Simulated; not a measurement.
# Timings for C16H48O6Si7: PBE, PBE0 and more

C16H48O6Si7 has 77 atoms, and is taken here with a charge of +1 and with spin multiplicity 2. A run at the PBE0-D4/def2-SVP level (674 basis functions) finished in 25 s, on one NVIDIA H100 GPU and 2 threads of an AMD EPYC 7R13 (Zen 3). Every run below took under five minutes.

Neighbour distances: Si–O 1.67 to 1.69 Å, Si–C 1.87 to 1.89 Å, C–H 1.11 Å. Single points, computed with an electronic-structure code. Settings: no search from other starts. Each run used one NVIDIA H100 GPU and 2 threads of an AMD EPYC 7R13 (Zen 3).

| Method | Basis | Energy (hartree) | Wall time | Notes |
| --- | --- | --- | --- | --- |
| PBE-D4 | def2-SVP (674 functions) | −3113.10327 | 25 s | unrestricted; density fitting; started from an earlier run |
| B97M-V | 6-31G (385 functions) | −3115.60126 | 2.4 min | restricted open-shell; also forces |
| PBE0-D4 | def2-SVP (674 functions) | −3113.42615 | 25 s | unrestricted; density fitting |
| r²SCANh-D4 | def2-SVP (674 functions) | −3114.65448 | 48 s | unrestricted; density fitting; started from an earlier run |

No ratio to PBE-D4/def2-SVP is drawn for B97M-V/6-31G, PBE0-D4/def2-SVP or r²SCANh-D4/def2-SVP, because of different settings or a start from an earlier run.

The PBE0-D4/def2-SVP run was launched with `dft run in.yaml --threads 2 --pin off --events-out ev --progress --plain --max-ram 32768MiB --backend cuda --devices 0, --max-vram 18GiB`.

Each time is the wall time of a single run on a shared host, where other jobs can slow it. Other jobs may have used the GPU too. The times of the program are those of a development build of December 2026. Results belong to these settings; their convergence is not shown here.
